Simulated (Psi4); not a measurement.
# MgSiH4O: results and run times by method

MgSiH4O (SMILES [MgH][O][SiH3]) has 7 atoms, and is taken here as neutral and with spin multiplicity 3, which need not be its ground state. A run at the B3LYP/def2-SVPD level (100 basis functions) took 65 s in Psi4, on 1 thread of an Intel Xeon 6975P-C (Granite Rapids).

Neighbour distances: Si–O 1.61 Å, Mg–O 1.79 Å, Si–H 1.49 Å, Mg–H 1.69 Å. Single points, computed with Psi4 1.11. Settings: def2-SVPD (100 functions); unrestricted. Each one ran with 1 thread of an Intel Xeon 6975P-C (Granite Rapids).
- B3LYP (also forces): 65 s; energy −566.90041 hartree, dipole 1.37 D
- BHLYP: 21 s; energy −566.80719 hartree, dipole 6.53 D
- PBE0 (also forces): 28 s; energy −566.53393 hartree, dipole 6.42 D

No ratio to B3LYP is drawn for BHLYP or PBE0, since the runs differ in settings.

The B3LYP run was launched with `python calc.py`.

Times are wall-clock times, each measured once on a host shared with other jobs, which makes it rough. The results hold for the settings shown, and need not be converged.
